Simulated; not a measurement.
# CFLiS at 2 levels of theory: results, times and hardware

CFLiS has 4 atoms, and is taken here as neutral and with spin multiplicity 1. A run at the r²SCAN-D4/def2-SVP level (55 basis functions) needed 0.93 s, on 2 threads of an Arm Neoverse V1. Every run below took under ten seconds.

Neighbour distances: C–S 1.51 Å, Li–S 2.66 Å, Li–F 1.53 Å, Li–C 2.11 Å. Single points, run with an electronic-structure code. Each run used 2 threads of an Arm Neoverse V1.

| Method | Basis | Energy (hartree) | Wall time | Notes |
| --- | --- | --- | --- | --- |
| r²SCAN-D4 | def2-SVP (55 functions) | −543.28753 | 0.93 s | no search from other starts |
| HF | STO-3G (24 functions) | −535.88850 | 0.12 s |  |

No cost ratio is given, since the runs differ in settings.

The r²SCAN-D4/def2-SVP run was launched with `dft run input.yaml --threads 2 --pin off --max-ram 4350MiB --events-out events.jsonl --progress --plain --runs-dir runs`.

Times are wall-clock times, each measured once on a host shared with other jobs, which makes it rough. The program was a development build of December 2026, and later builds may differ in speed. Unless noted, its times include a search for a lower state from other starts. Results belong to these settings; their convergence is not shown here.
